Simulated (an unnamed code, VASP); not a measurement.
# Al49O72 at 2 levels of theory: results, times and hardware

The system is a supercell of composition Al49O72 with a charge of −1 per cell. A run at the HSE06 level (121 atoms, 1×1×1 shifted k mesh) took 22 s in the unnamed code, on one NVIDIA GB200 GPU and 8 threads of an Arm Neoverse V2.

Cell: 121 atoms, edges of 9.548, 9.548 and 13.014 Å, angles of 90°, 90° and 120°, 8.49 Å³ per atom. Single point with forces, populations and analysis of states, run with the unnamed code. Settings: plane waves to 420 eV with PAW; a 1×1×1 shifted k mesh; no spin polarisation; symmetry off. HSE06 took 22 s on one NVIDIA GB200 GPU and 8 threads of an Arm Neoverse V2. Result: gap 2.85 eV, largest force 0.288 eV/Å.

The cell is the same as above. Single point with forces and stress, computed with VASP 6.6.1. Settings: plane waves to 520 eV with PAW (Al, O); a 1×1×1 shifted k mesh; no spin polarisation; symmetry off; PBEsol. Result: largest force 0.058 eV/Å.

The HSE06 run was launched with `dft run in.yaml --threads 8 --pin off --max-ram 118750MiB --runs-dir r --events-out ev --progress --plain --backend cuda --devices 0, --max-vram 170GiB`.

Each time is the wall time of a single run on a host shared with other jobs, which makes it rough. Other jobs may have used the GPU too. The unnamed code was a development build of December 2026, and later builds may differ in speed. Gaps lie between the cell's highest filled and lowest empty level on the k mesh. The 1×1×1 mesh is coarse, and a denser one would cost more. The results hold for the settings shown, and need not be converged.
